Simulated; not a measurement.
# What PBE and PBE0 cost for Zn2Br4

Zn2Br4 has 6 atoms, and is taken here with a charge of −1 and with spin multiplicity 2. A run at the PBE0-D4/def2-TZVPD level (330 basis functions) took 55 s, on 4 threads of an Arm Neoverse V1.

Neighbour distances: Zn–Br 2.24 to 2.44 Å. Single points, computed with an electronic-structure code. Settings: def2-TZVPD (330 functions); unrestricted; no search from other starts. Each run used 4 threads of an Arm Neoverse V1.

| Method | Energy (hartree) | Wall time | Notes |
| --- | --- | --- | --- |
| BLYP-D4 | −13855.99386 | 25 s | started from an earlier run |
| PBE-D4 | −13853.64252 | 25 s | started from an earlier run |
| PBE0-D4 | −13854.03602 | 55 s |  |

No ratio to PBE-D4 is drawn for PBE0-D4, since the runs differ in settings. The highest filled level lies above zero in at least one run, where the extra charge is then held only by the finite basis.

The starting geometry is the same as above. Geometry optimisation, run with an electronic-structure code. Settings: def2-SVPD (232 functions); unrestricted; no search from other starts. r²SCAN-D4 took 3.2 min on 4 threads of an Arm Neoverse V1. Result: energy −13853.98414 hartree.

The PBE0-D4/def2-TZVPD run was launched with `dft run in.yaml --threads 4 --pin off --events-out ev --progress --plain --max-ram 8704MiB`.

Times are wall-clock times, each measured once on a shared host, where other jobs can slow it. The times of the program are those of a development build of December 2026. The results hold for the settings shown, and need not be converged.
